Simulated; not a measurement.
What LDA and CCSD(T) cost for CH7AlBFSi

CH7AlBFSi has 12 atoms, and is taken here as neutral and with spin multiplicity 1. A run at the CCSD(T)/def2-TZVPP level (275 basis functions) finished in 3.6 min, on 4 threads of an Arm Neoverse V1.

Neighbour distances include: Al–Si 2.77 Å, Si–F 1.68 Å, Al–F 2.14 Å, Si–C 1.82 Å. Single points, run with an electronic-structure code. Each run used 4 threads of an Arm Neoverse V1.

Method     Basis                       Energy (hartree)  Correlation energy (hartree)  HOMO–LUMO gap (eV)  Dipole (D)  Wall time  Notes
LDA        def2-TZVPP (275 functions)  −695.47869        –                             2.62                –           1.9 s
revPBE-D4  def2-TZVPP (275 functions)  −698.88711        –                             2.89                –           2.9 s
B97M-V     def2-TZVPP (275 functions)  −698.88597        –                             3.27                –           13 s
r²SCAN-D4  def2-TZVPP (275 functions)  −698.89992        –                             3.39                2.13        7.0 s      also forces
HSE06-D4   def2-TZVPP (275 functions)  −698.59820        –                             4.19                –           4.5 s
LC-ωPBE    def2-TZVPP (275 functions)  −698.76458        –                             9.96                –           3.7 s
PBE0-D4    def2-TZVPP (275 functions)  −698.62054        –                             4.97                –           4.3 s
B2PLYP     def2-TZVPP (275 functions)  −698.67951        –                             –                   –           8.0 s      13 frozen orbitals
MP2        def2-QZVPP (521 functions)  −697.84464        −0.78464                      –                   –           32 s       13 frozen orbitals
RPA@PBE    def2-TZVPP (275 functions)  −698.24366        −1.27160                      –                   –           7.5 s      13 frozen orbitals
CCSD(T)    def2-TZVPP (275 functions)  −697.84567        −0.81015                      –                   –           3.6 min    13 frozen orbitals

At the same numerical settings on the same kind of machine, B2PLYP/def2-TZVPP took about 4.3 times as long as LDA/def2-TZVPP, RPA@PBE/def2-TZVPP about 4.0 times and CCSD(T)/def2-TZVPP about 120 times. No ratio to LDA/def2-TZVPP is drawn for r²SCAN-D4/def2-TZVPP or MP2/def2-QZVPP, since the runs differ in settings.

The CCSD(T)/def2-TZVPP run was launched with:
    dft run in.yaml --threads 4 --pin off --events-out ev --progress --plain --max-ram 10444MiB

Each time is the wall time of a single run on a host shared with other jobs, which makes it rough. The program was a development build of December 2026, and later builds may differ in speed. Unless noted, its times include a search for a lower state from other starts. The results hold for the settings shown, and need not be converged.
